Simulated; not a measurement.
# The cost of calculations on Ga6N7H20

Ga6N7H20 has 33 atoms, and is taken here with a charge of +2 and with spin multiplicity 2. A run at the PBE0-D4/def2-TZVP level (625 basis functions) took 27 s, on one NVIDIA H100 GPU and 2 threads of an AMD EPYC 7R13 (Zen 3). Every run below took under a minute.

Neighbour distances: Ga–N 1.93 to 2.04 Å, Ga–H 1.55 to 1.58 Å, N–H 1.03 Å. Single points, computed with an electronic-structure code. Settings: def2-TZVP (625 functions); unrestricted; no search from other starts; density fitting. Each one ran with one NVIDIA H100 GPU and 2 threads of an AMD EPYC 7R13 (Zen 3).
- PBE-D4 (started from an earlier run): 18 s; energy −11942.15496 hartree
- B97M-V (started from an earlier run): 22 s; energy −11942.08284 hartree
- PBE0-D4: 27 s; energy −11942.41202 hartree

No ratio to PBE-D4 is drawn for B97M-V or PBE0-D4, because of different settings or a start from an earlier run.

The PBE0-D4 run was launched with `dft run in.yaml --threads 2 --pin off --events-out ev --progress --plain --max-ram 32768MiB --backend cuda --devices 0, --max-vram 18GiB`.

Each time is the wall time of a single run on a shared host, where other jobs can slow it. Other jobs may have used the GPU too. The program was a development build of December 2026, and later builds may differ in speed. The results hold for the settings shown, and need not be converged.
